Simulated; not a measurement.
What r²SCAN and CCSD(T) cost for C3H7GeN

C3H7GeN (SMILES NC#C[CH2][GeH3]) has 12 atoms, and is taken here as neutral and with spin multiplicity 1. A run at the CCSD(T)/def2-SVP level (123 basis functions) needed 42 s, on 2 threads of an Arm Neoverse N1.

Neighbour distances include: Ge–C 1.99 Å, C–N 1.35 Å, C–C 1.22 to 1.45 Å, Ge–H 1.54 to 1.55 Å. Single points, computed with an electronic-structure code. Hardware for each run: 2 threads of an Arm Neoverse N1.

Method   Basis                       Energy (hartree)  Correlation energy (hartree)  Wall time  Notes
MP2      def2-TZVPP (270 functions)  −2248.43388       −0.94934                      17 s       13 frozen orbitals
CCSD(T)  def2-SVP (123 functions)    −2247.89066       −0.86307                      42 s       13 frozen orbitals

No ratio is drawn from the two times, since the runs differ in settings.

Another geometry was used too. Neighbour distances include: Ge–C 1.98 Å, C–N 1.35 Å, C–C 1.20 to 1.45 Å, Ge–H 1.49 to 1.50 Å. Single point, computed with an electronic-structure code. Settings: def2-SVP (123 functions); no search from other starts. r²SCAN-D4 took 3.9 s on 2 threads of an Arm Neoverse N1. Result: energy −2249.70273 hartree, HOMO–LUMO gap 5.61 eV.

The CCSD(T)/def2-SVP run was launched with:
    dft run input.yaml --threads 2 --pin off --max-ram 5220MiB --events-out events.jsonl --progress --plain --runs-dir runs

Each time is the wall time of a single run on a shared host, where other jobs can slow it. The program was a development build of December 2026, and later builds may differ in speed. Unless noted, its times include a search for a lower state from other starts. Results belong to these settings; their convergence is not shown here.
